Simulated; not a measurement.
The cost of calculations on C6H6BCl

C6H6BCl (SMILES ClB1C=CC=CC=C1) has 14 atoms, and is taken here as neutral and with spin multiplicity 3, which need not be its ground state. A run at the CCSD(T)/def2-SVP level (146 basis functions) finished in 2.5 min, on 4 threads of an Arm Neoverse V1.

Neighbour distances: B–Cl 1.78 Å, C–C 1.38 to 1.49 Å, B–C 1.55 Å, C–H 1.09 to 1.10 Å. Single points, computed with an electronic-structure code. Settings: unrestricted. Each run used 4 threads of an Arm Neoverse V1.

Method   Basis                       Energy (hartree)  Correlation energy (hartree)  Wall time  Notes
MP2      def2-TZVPP (343 functions)  −716.11650        −1.14646                      18 s       12 frozen orbitals
CCSD(T)  def2-SVP (146 functions)    −715.58596        −1.04549                      2.5 min    12 frozen orbitals

No ratio is drawn from the two times, since the runs differ in settings. ⟨S²⟩ of the unrestricted determinant reaches 2.34, against 2.00 for a pure spin state.

The CCSD(T)/def2-SVP run was launched with:
    dft run input.yaml --threads 4 --pin off --max-ram 7830MiB --events-out events.jsonl --progress --plain --runs-dir runs

Times are wall-clock times, each measured once on a shared host, where other jobs can slow it. The program was a development build of December 2026, and later builds may differ in speed. Unless noted, its times include a search for a lower state from other starts. Results belong to these settings; their convergence is not shown here.
